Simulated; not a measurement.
What HF and r²SCAN cost for C4H9Ag

C4H9Ag (SMILES CC[CH](C)[Ag]) has 14 atoms, and is taken here as neutral and with spin multiplicity 1. A run at the r²SCAN-D4/def2-SVP level (132 basis functions) finished in 5.1 s, on 2 threads of an Intel Xeon at 2.5 GHz (Skylake/Cascade Lake). Every run below took under ten seconds.

Neighbour distances: Ag–C 2.19 Å, C–C 1.52 to 1.54 Å, C–H 1.09 to 1.10 Å. Single points, run with an electronic-structure code. Hardware for each run: 2 threads of an Intel Xeon at 2.5 GHz (Skylake/Cascade Lake).

Method     Basis                     Energy (hartree)  Wall time  Notes
r²SCAN-D4  def2-SVP (132 functions)  −304.60434        5.1 s      no search from other starts; core potential
HF         STO-3G (56 functions)     −5301.36003       1.9 s

No cost ratio is given, since the runs differ in settings.

The r²SCAN-D4/def2-SVP run was launched with:
    dft run input.yaml --threads 2 --pin off --max-ram 4350MiB --events-out events.jsonl --progress --plain --runs-dir runs

Times are wall-clock times, each measured once on a shared host, where other jobs can slow it. The program was a development build of December 2026, and later builds may differ in speed. Unless noted, its times include a search for a lower state from other starts. The results hold for the settings shown, and need not be converged.
